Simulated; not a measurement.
# Timings for LaAs2: PBE, PBE0 and more

The system is a periodic cell of composition LaAs2. A run at the PBE0 level (24 atoms, 2×2×4 k mesh) needed 20 min, on 6 threads of an Intel Xeon Platinum 8375C (Ice Lake).

Starting cell: 24 atoms, space group Cc, edges of 9.663, 9.663 and 9.083 Å, angles of 118°, 118° and 96.5°, 24.90 Å³ per atom. Relaxations of cell and atoms, computed with an electronic-structure code. Settings: no spin polarisation.
- PBE (plane waves to 420 eV with PAW; 4×4×6 mesh): 24 min on 4 threads of an Intel Xeon at 2.5 GHz (Skylake/Cascade Lake); relaxed volume 25.52 Å³/atom, gap 0.60 eV
- r²SCAN (plane waves to 500 eV with PAW (an earlier set); 2×2×2 mesh): 2.6 min on 6 threads of an Intel Xeon Platinum 8375C (Ice Lake); relaxed volume 25.57 Å³/atom, gap 0.80 eV

No cost ratio is given, since the runs differ in hardware and settings.

Another cell: 24 atoms, space group Cc, edges of 9.751, 9.751 and 9.154 Å, angles of 118°, 118° and 96.6°, 25.57 Å³ per atom. Single point with forces, stress, DOS, Bader charges, populations and fields on a grid, run with an electronic-structure code. Settings: plane waves to 420 eV with PAW (an earlier set); a 2×2×4 k mesh; no spin polarisation. PBE0 took 20 min on 6 threads of an Intel Xeon Platinum 8375C (Ice Lake). Result: gap 1.67 eV, pressure −0.8 GPa, largest force 0.072 eV/Å.

The PBE0 run was launched with `dft run input.yaml --threads 6 --pin off --max-ram 14336MiB --backend cpu --events-out ev --progress --plain --runs-dir out`.

Each time is the wall time of a single run on a shared host, where other jobs can slow it. The times of the program are those of a development build of December 2026. Gaps are read on the k mesh, which can miss the band edges. Results belong to these settings; their convergence is not shown here.
